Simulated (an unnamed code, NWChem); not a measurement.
What PBE and CCSD(T) cost for C2H5Al

C2H5Al has 8 atoms, and is taken here with a charge of +1 and with spin multiplicity 2. A run at the CCSD(T)/def2-SVPD level (104 basis functions) finished in 2.1 min in the unnamed code, on 1 thread of an Arm Neoverse V2.

Neighbour distances: Al–C 1.94 Å, C–C 1.34 Å, Al–H 1.59 Å, C–H 1.09 Å. Single points, computed with the unnamed code. Settings: def2-SVPD (104 functions); unrestricted. Each one ran with 1 thread of an Arm Neoverse V2.

Method   Energy (hartree)  Correlation energy (hartree)  Wall time  Notes
BLYP     −321.06404        –                             49 s
PBE      −320.84815        –                             20 s
r²SCAN   −321.01663        –                             94 s
HF       −320.06794        –                             10 s
B3LYP    −321.12316        –                             1.7 min
PBE0     −320.87614        –                             58 s
ωB97M-V  −321.01924        –                             4.8 min
B2PLYP   −320.87521        –                             41 s       7 frozen orbitals
MP2      −320.35583        −0.28790                      9.0 s      7 frozen orbitals
CCSD(T)  −320.41298        −0.34504                      2.1 min    7 frozen orbitals

No ratio to PBE is drawn for the higher levels, because of different settings or searches for a lower state. MP2 gives 83 % of the correlation energy of CCSD(T).

The geometry is the same as above. Single points, computed with NWChem 7.3.0. Settings: def2-SVPD (104 functions); unrestricted.

Method  Energy (hartree)  Correlation energy (hartree)  Notes
SVWN5   −319.28191        –
HF      −320.03814        –
M06-2X  −321.00696        –
MP2     −320.34774        −0.30960                      7 frozen orbitals

⟨S²⟩ of the unrestricted determinant reaches 0.93, against 0.75 for a pure spin state.

The CCSD(T) run was launched with:
    dft run in.yaml --threads 1 --pin off --max-ram 3480MiB --events-out events.jsonl --progress --plain --runs-dir runs

Times are wall-clock times, each measured once on a shared host, where other jobs can slow it. The times of the unnamed code are those of a development build of December 2026. Unless noted, its times include a search for a lower state from other starts. Results belong to these settings; their convergence is not shown here.
